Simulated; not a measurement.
# InAl3N4: results and run times by method

The system is a crystal of composition InAl3N4. A run at the HSE06 level (8 atoms, 4×4×4 k mesh) finished in 65 s, on 4 threads of an Arm Neoverse N1. Every run below took under five minutes.

Cell: 8 atoms, space group P-43m, edges of 4.523 Å, angles of 90°, 11.56 Å³ per atom. Single points with forces, stress and bands on a path, computed with an electronic-structure code. Settings: no spin polarisation. Each run used 4 threads of an Arm Neoverse N1.

| Method | Basis | k mesh | Gap (eV) | Pressure (GPa) | Largest force (eV/Å) | Wall time |
| --- | --- | --- | --- | --- | --- | --- |
| PBE | PAW, 420 eV | 6×6×6 | 2.52 | 4.4 | 0.073 | 6.3 s |
| r²SCAN | PAW, 500 eV | 6×6×6 | 3.01 | 0.0 | 0.000 | 7.5 s |
| HSE06 | PAW, 420 eV | 4×4×4 | 3.76 | −0.9 | 0.123 | 65 s |
| PBE0 | PAW, 420 eV | 4×4×4 | 4.47 | −1.0 | 0.128 | 65 s |

No ratio to PBE is drawn for r²SCAN, HSE06 or PBE0, since the runs differ in settings.

Starting cell: 8 atoms, space group P-43m, edges of 4.559 Å, angles of 90°, 11.84 Å³ per atom. Relaxation of cell and atoms, run with an electronic-structure code. Settings: plane waves to 500 eV with PAW; a 6×6×6 k mesh; no spin polarisation. r²SCAN took 20 s on 4 threads of an Arm Neoverse N1. Result: relaxed volume 11.56 Å³/atom, gap 3.01 eV.

The HSE06 run was launched with `dft run input.yaml --threads 4 --pin off --max-ram 6451MiB --backend cpu --events-out ev --progress --plain --runs-dir out`.

Each time is the wall time of a single run on a host shared with other jobs, which makes it rough. The times of the program are those of a development build of December 2026. Gaps are read on the k mesh, which can miss the band edges. Results belong to these settings; their convergence is not shown here.
